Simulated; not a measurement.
# How long does r²SCAN take for BGe2HOCl?

BGe2HOCl has 6 atoms, and is taken here with a charge of +1 and with spin multiplicity 1. A run at the r²SCAN-D4/def2-SVP level (115 basis functions) took 3.0 s, on 2 threads of an Arm Neoverse V2. Every run below took under ten seconds.

Neighbour distances include: Ge–Cl 2.35 Å, Ge–O 1.61 to 2.15 Å, B–Ge 2.10 Å, B–Cl 1.70 Å. Single points, run with an electronic-structure code. Each one ran with 2 threads of an Arm Neoverse V2.
- r²SCAN-D4 (def2-SVP, 115 functions; no search from other starts): 3.0 s; energy −4713.79679 hartree, HOMO–LUMO gap 2.77 eV
- HF (STO-3G, 56 functions): 0.46 s; energy −4656.70610 hartree

No ratio is drawn from the two times, since the runs differ in settings.

The r²SCAN-D4/def2-SVP run was launched with `dft run input.yaml --threads 2 --pin off --max-ram 4350MiB --events-out events.jsonl --progress --plain --runs-dir runs`.

Each time is the wall time of a single run on a shared host, where other jobs can slow it. The times of the program are those of a development build of December 2026. Unless noted, its times include a search for a lower state from other starts. Results belong to these settings; their convergence is not shown here.
